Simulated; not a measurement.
# C2H2AlO: results and run times by method

C2H2AlO has 6 atoms, and is taken here as neutral and with spin multiplicity 2. A run at the CCSD(T)/def2-TZVPP level (163 basis functions) needed 45 s, on 2 threads of an Intel Xeon Platinum 8375C (Ice Lake). Every run below took under a minute.

Neighbour distances include: Al–O 1.73 Å, C–O 1.28 Å, C–C 1.20 Å, Al–H 1.60 Å. Single points, run with an electronic-structure code. Settings: def2-TZVPP (163 functions); unrestricted. Hardware for each run: 2 threads of an Intel Xeon Platinum 8375C (Ice Lake).
- PBE-D4: 1.9 s; energy −394.73949 hartree
- r²SCAN-D4: 4.1 s; energy −394.94021 hartree
- B3LYP-D4: 2.8 s; energy −395.08372 hartree
- PBE0-D4: 2.9 s; energy −394.76082 hartree
- ωB97M-V: 7.5 s; energy −394.98063 hartree
- CCSD(T) (8 frozen orbitals): 45 s; energy −394.30979 hartree, correlation energy −0.62615 hartree

No ratio to PBE-D4 is drawn for the higher levels, because of different settings or searches for a lower state.

The CCSD(T) run was launched with `dft run in.yaml --threads 2 --pin off --events-out ev --progress --plain --max-ram 4352MiB`.

Each time is the wall time of a single run on a shared host, where other jobs can slow it. The program was a development build of December 2026, and later builds may differ in speed. Unless noted, its times include a search for a lower state from other starts. Results belong to these settings; their convergence is not shown here.
